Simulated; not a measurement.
# How long does MP2 take for C2H6Si?

C2H6Si has 9 atoms, and is taken here as neutral and with spin multiplicity 3, which need not be its ground state. A run at the MP2/6-31++G** level (94 basis functions) took 1.4 s, on 4 threads of an Arm Neoverse V1.

Neighbour distances: Si–C 1.91 Å, C–H 1.09 to 1.10 Å. Single points, run with an electronic-structure code. Settings: no search from other starts. Each one ran with 4 threads of an Arm Neoverse V1.
- PBE-D4 (def2-TZVP, 135 functions; unrestricted; started from an earlier run): 1.2 s; energy −368.99557 hartree
- r²SCAN-D4 (def2-TZVP, 135 functions; unrestricted; started from an earlier run): 2.7 s; energy −369.18279 hartree
- PBE0-D4 (def2-TZVP, 135 functions; unrestricted): 1.6 s; energy −369.03904 hartree
- MP2 (6-31++G**, 94 functions; 7 frozen orbitals; restricted open-shell; also forces): 1.4 s; energy −368.44148 hartree, correlation energy −0.36270 hartree

No ratio to PBE-D4/def2-TZVP is drawn for r²SCAN-D4/def2-TZVP, PBE0-D4/def2-TZVP or MP2/6-31++G**, because of different settings or a start from an earlier run.

The MP2/6-31++G** run was launched with `dft run in.yaml --threads 4 --pin off --events-out ev --progress --plain --max-ram 3916MiB`.

Each time is the wall time of a single run on a shared host, where other jobs can slow it. The program was a development build of December 2026, and later builds may differ in speed. The results hold for the settings shown, and need not be converged.
